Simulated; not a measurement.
The cost of calculations on In31P33

The system is a supercell of composition In31P33 with a charge of −1 per cell. A run at the HSE06 level (64 atoms, 1×1×1 shifted k mesh) needed 52 s, on one NVIDIA GB200 GPU and 8 threads of an Arm Neoverse V2. Every run below took under a minute.

Cell: 64 atoms, edges of 11.756 Å, angles of 90°, 25.39 Å³ per atom. Single point with forces, populations and analysis of states, run with an electronic-structure code. Settings: plane waves to 420 eV with PAW; a 1×1×1 shifted k mesh; spin-polarised; symmetry off. HSE06 took 52 s on one NVIDIA GB200 GPU and 8 threads of an Arm Neoverse V2. Result: largest force 0.213 eV/Å.

At one k point in this cell, the results of HSE06 may be off.

Starting cell: 64 atoms, edges of 11.756 Å, angles of 90°, 25.39 Å³ per atom. Its atoms' positions may differ from those above. Relaxation of the atoms, run with an electronic-structure code. Further output: populations. Settings: plane waves to 420 eV with PAW; a 1×1×1 shifted k mesh; spin-polarised; symmetry off. PBEsol took 12 s on one NVIDIA GB200 GPU and 8 threads of an Arm Neoverse V2. Result: gap 0.30 eV, net moment 1.00 μB.

The HSE06 run was launched with:
    dft run in.yaml --threads 8 --pin off --max-ram 118750MiB --runs-dir r --events-out ev --progress --plain --backend cuda --devices 0, --max-vram 170GiB

Times are wall-clock times, each measured once on a shared host, where other jobs can slow it. Other jobs may have used the GPU too. The program was a development build of December 2026, and later builds may differ in speed. With spin, its times can include a search for a lower state. Gaps lie between the cell's highest filled and lowest empty level on the k mesh. The results hold for the settings shown, and need not be converged.
